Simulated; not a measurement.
# C2H2GeSi at 2 levels of theory: results, times and hardware

C2H2GeSi (SMILES C#C[SiH]=[Ge]) has 6 atoms, and is taken here as neutral and with spin multiplicity 1. A run at the r²SCAN-D4/def2-SVP level (88 basis functions) took 2.3 s, on 2 threads of an Intel Xeon at 2.5 GHz (Skylake/Cascade Lake).

Neighbour distances include: Ge–Si 2.24 Å, Si–C 1.85 Å, C–C 1.20 Å, Si–H 1.48 Å. Single points, computed with an electronic-structure code. Hardware for each run: 2 threads of an Intel Xeon at 2.5 GHz (Skylake/Cascade Lake).

| Method | Basis | Energy (hartree) | Wall time | Notes |
| --- | --- | --- | --- | --- |
| r²SCAN-D4 | def2-SVP (88 functions) | −2443.28339 | 2.3 s | no search from other starts |
| HF | STO-3G (39 functions) | −2413.11526 | 0.62 s |  |

No ratio is drawn from the two times, since the runs differ in settings.

The r²SCAN-D4/def2-SVP run was launched with `dft run input.yaml --threads 2 --pin off --max-ram 4350MiB --events-out events.jsonl --progress --plain --runs-dir runs`.

Times are wall-clock times, each measured once on a host shared with other jobs, which makes it rough. The times of the program are those of a development build of December 2026. Unless noted, its times include a search for a lower state from other starts. The results hold for the settings shown, and need not be converged.
